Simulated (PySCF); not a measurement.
# C5H5Ce: results and run times by method

C5H5Ce has 11 atoms, and is taken here with a charge of +1 and with spin multiplicity 1. A run at the B3LYP level (126 basis functions) finished in 9.1 s in PySCF, on 2 threads of an Arm Neoverse V1, building on an earlier run. Every run below took under ten seconds.

Neighbour distances: Ce–C 2.79 Å, C–C 1.42 Å, C–H 1.09 Å. Single points with forces, computed with PySCF 2.14.0. Settings: Ce lcecp-0-SVP with ECP48, C def2-SVP, H def2-SVP (126 functions); density fitting; 2 f electrons in the core, outside the multiplicity; started from an earlier run. Each one ran with 2 threads of an Arm Neoverse V1.

| Method | Energy (hartree) | HOMO–LUMO gap (eV) | Wall time |
| --- | --- | --- | --- |
| PBE | −219.65037 | 3.29 | 9.8 s |
| B3LYP | −219.90148 | 4.32 | 9.1 s |

No ratio is drawn from the two times, because of a start from an earlier run.

The B3LYP run was launched with `OMP_NUM_THREADS=2 python run.py`.

Each time is the wall time of a single run on a host shared with other jobs, which makes it rough. The results hold for the settings shown, and need not be converged.
